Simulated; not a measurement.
# The cost of calculations on C5H6NOP

C5H6NOP (SMILES Nc1cc(O)ccp1) has 14 atoms, and is taken here as neutral and with spin multiplicity 1. A run at the CCSD(T)/def2-SVP level (146 basis functions) finished in 66 s, on 2 threads of an Arm Neoverse V2. Every run below took under five minutes.

Neighbour distances include: C–P 1.75 to 1.79 Å, C–O 1.36 Å, C–N 1.38 Å, C–C 1.39 to 1.41 Å. Single points, computed with an electronic-structure code. Each one ran with 2 threads of an Arm Neoverse V2.
- MP2 (def2-TZVPP, 343 functions; 12 frozen orbitals): 20 s; energy −664.37745 hartree, correlation energy −1.38176 hartree
- CCSD(T) (def2-SVP, 146 functions; 12 frozen orbitals): 66 s; energy −663.72359 hartree, correlation energy −1.21249 hartree

No cost ratio is given, since the runs differ in settings.

Another geometry was used too. Neighbour distances include: C–P 1.73 to 1.76 Å, C–O 1.36 Å, C–N 1.38 Å, C–C 1.37 to 1.39 Å. Single point, run with an electronic-structure code. Settings: def2-SVP (146 functions); no search from other starts. r²SCAN-D4 took 3.9 s on 2 threads of an Arm Neoverse V2. Result: energy −664.91957 hartree, HOMO–LUMO gap 3.57 eV.

The CCSD(T)/def2-SVP run was launched with `dft run input.yaml --threads 2 --pin off --max-ram 5220MiB --events-out events.jsonl --progress --plain --runs-dir runs`.

Each time is the wall time of a single run on a shared host, where other jobs can slow it. The times of the program are those of a development build of December 2026. Unless noted, its times include a search for a lower state from other starts. Results belong to these settings; their convergence is not shown here.
